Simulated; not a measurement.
# The cost of calculations on C3H2FSn

C3H2FSn (SMILES FC[C+]=[C]=[Sn]) has 7 atoms, and is taken here with a charge of +1 and with spin multiplicity 1. A run at the r²SCAN-D4/def2-SVP level (92 basis functions) took 2.7 s, on 1 thread of an Arm Neoverse V1.

Neighbour distances: Sn–C 2.17 Å, C–F 1.36 Å, C–C 1.24 to 1.45 Å, C–H 1.10 Å. Single points, computed with an electronic-structure code. Each run used 1 thread of an Arm Neoverse V1.
- r²SCAN-D4 (def2-SVP, 92 functions; no search from other starts; core potential): 2.7 s; energy −429.10689 hartree
- HF (STO-3G, 49 functions): 0.64 s; energy −6174.44305 hartree

No cost ratio is given, since the runs differ in settings.

The r²SCAN-D4/def2-SVP run was launched with `dft run input.yaml --threads 1 --pin off --max-ram 2610MiB --events-out events.jsonl --progress --plain --runs-dir runs`.

Each time is the wall time of a single run on a host shared with other jobs, which makes it rough. The times of the program are those of a development build of December 2026. Unless noted, its times include a search for a lower state from other starts. The results hold for the settings shown, and need not be converged.
